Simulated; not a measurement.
# LiH2Te at 10 levels of theory: results, times and hardware

LiH2Te has 4 atoms, and is taken here with a charge of +1 and with spin multiplicity 1. A run at the CCSD(T)/def2-TZVPPD level (115 basis functions) needed 4.8 s, on 2 threads of an Intel Xeon Platinum 8488C (Sapphire Rapids). Every run below took under ten seconds.

Neighbour distances: Li–Te 2.74 Å, Te–H 1.66 Å. Single points, computed with an electronic-structure code. Settings: core potential. Each run used 2 threads of an Intel Xeon Platinum 8488C (Sapphire Rapids).

| Method | Basis | Energy (hartree) | Correlation energy (hartree) | HOMO–LUMO gap (eV) | Wall time | Notes |
| --- | --- | --- | --- | --- | --- | --- |
| BLYP-D4 | def2-TZVPPD (115 functions) | −276.47803 | – | – | 0.85 s |  |
| PBE-D4 | def2-TZVPPD (115 functions) | −276.49723 | – | – | 0.75 s |  |
| B97M-V | def2-TZVPPD (115 functions) | −276.54954 | – | – | 2.3 s |  |
| r²SCAN-D4 | def2-TZVPPD (115 functions) | −276.63155 | – | – | 1.2 s |  |
| HSE06-D4 | def2-TZVPPD (115 functions) | −276.51923 | – | – | 1.0 s |  |
| PBE0-D4 | def2-TZVPPD (115 functions) | −276.52229 | – | 6.73 | 0.85 s |  |
| ωB97M-V | def2-TZVPPD (115 functions) | −276.48642 | – | – | 2.8 s |  |
| B2PLYP | def2-TZVPPD (115 functions) | −276.34748 | – | – | 1.6 s | 4 frozen orbitals |
| MP2 | def2-QZVPPD (192 functions) | −276.09683 | −0.66856 | – | 2.4 s | 4 frozen orbitals |
| CCSD(T) | def2-TZVPPD (115 functions) | −275.93932 | −0.51359 | – | 4.8 s | 4 frozen orbitals |

With matching settings and hardware, ωB97M-V/def2-TZVPPD took about 1.2 times as long as B97M-V/def2-TZVPPD, B2PLYP/def2-TZVPPD about 0.73 times and CCSD(T)/def2-TZVPPD about 2.1 times. A ratio under one can come from fewer iterations or a quieter host. No ratio to B97M-V/def2-TZVPPD is drawn for PBE0-D4/def2-TZVPPD or MP2/def2-QZVPPD, because of different settings or a very short run.

The CCSD(T)/def2-TZVPPD run was launched with `dft run in.yaml --threads 2 --pin off --events-out ev --progress --plain --max-ram 5222MiB`.

Each time is the wall time of a single run on a host shared with other jobs, which makes it rough. The times of the program are those of a development build of December 2026. Unless noted, its times include a search for a lower state from other starts. Results belong to these settings; their convergence is not shown here.
